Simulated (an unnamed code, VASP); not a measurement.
# Timings for BeGeP2: PBE, G₀W₀@PBE and more

The system is a crystal of composition BeGeP2. A run at the G₀W₀@PBE level (4 atoms, 6×6×4 k mesh) finished in 3.4 min in the unnamed code, on 2 threads of an Intel Xeon at 2.5 GHz (Skylake/Cascade Lake).

Cell: 4 atoms, space group P-4m2, edges of 3.679, 3.679 and 5.161 Å, angles of 90°, 17.47 Å³ per atom. Single points, run with the unnamed code. Settings: no spin polarisation.

| Method | Basis | k mesh | Gap (eV) | Pressure (GPa) | Largest force (eV/Å) | Wall time | Hardware | Notes |
| --- | --- | --- | --- | --- | --- | --- | --- | --- |
| PBE | PAW, 420 eV | 6×6×4 | 0.37 | 1.7 | 0.279 | 1.5 s | 4 threads, Arm Neoverse V1 | also forces and stress |
| r²SCAN | PAW, 500 eV | 6×6×4 | 0.58 | 0.0 | 0.001 | 5.9 s | 2 threads, Arm Neoverse V1 | also forces and stress |
| HF | PAW, 420 eV | 6×6×4 | 6.64 | 4.0 | 0.579 | 4.2 min | 2 threads, Arm Neoverse N1 | also forces, stress, bands on a path and fields on a grid |
| HSE06 | PAW, 420 eV | 6×6×4 | 1.06 | −0.4 | 0.013 | 3.4 min | 2 threads, Arm Neoverse N1 | also forces, stress, bands on a path and fields on a grid |
| PBE0 | PAW, 420 eV | 6×6×4 | 1.72 | −0.6 | 0.015 | 3.2 min | 2 threads, Arm Neoverse N1 | also forces, stress and bands on a path |
| G₀W₀@LDA | PAW, 420 eV | 4×4×4 | 0.94 | – | – | 4.6 min | 2 threads, Intel Xeon at 2.5 GHz (Skylake/Cascade Lake) | 262 empty bands; screening to 140 eV; contour deformation |
| G₀W₀@PBE | PAW, 420 eV | 6×6×4 | 0.96 | – | – | 3.4 min | 2 threads, Intel Xeon at 2.5 GHz (Skylake/Cascade Lake) | 113 empty bands; screening to 80 eV; contour deformation |
| G₀W₀@r²SCAN | PAW, 500 eV | 4×4×4 | 1.16 | – | – | 5.0 min | 2 threads, Intel Xeon at 2.5 GHz (Skylake/Cascade Lake) | 262 empty bands; screening to 140 eV; contour deformation |

With matching settings and hardware, HSE06 took about 0.82 times as long as HF. A ratio under one can come from fewer iterations or a quieter host. No ratio to HF is drawn for the other higher levels, since the runs differ in hardware or settings. The gap is 0.69 eV wider with HSE06 than with PBE. The 0.94 eV of G₀W₀@LDA is a quasiparticle gap; its starting point has 0.23 eV.

The starting cell is the same as above. Relaxation of cell and atoms, computed with VASP 6.6.1. Settings: plane waves to 600 eV with PAW (Be, Ge_d, P); a 4×4×4 k mesh; no spin polarisation. HSE06 result: relaxed volume 17.37 Å³/atom, gap 1.10 eV.

HSE06 includes a first relaxation with PBE.

Starting cell: 4 atoms, space group P-4m2, edges of 3.702, 3.702 and 5.179 Å, angles of 90°, 17.75 Å³ per atom. Relaxations of cell and atoms, run with the unnamed code. Settings: a 6×6×4 k mesh; no spin polarisation. Hardware for each run: 2 threads of an Arm Neoverse N1.

| Method | Basis | Relaxed volume (Å³/atom) | Gap (eV) | Wall time |
| --- | --- | --- | --- | --- |
| LDA | PAW, 420 eV | 16.86 | 0.10 | 17 s |
| r²SCAN | PAW, 500 eV | 17.47 | 0.58 | 39 s |

No ratio is drawn from the two times, since the runs differ in settings.

The G₀W₀@PBE run was launched with `dft run input.yaml --threads 2 --pin off --max-ram 3686MiB --backend cpu --events-out ev --progress --plain --runs-dir out`.

Each time is the wall time of a single run on a shared host, where other jobs can slow it. The times of the unnamed code are those of a development build of December 2026. Gaps are read on the k mesh, which can miss the band edges. Results belong to these settings; their convergence is not shown here.
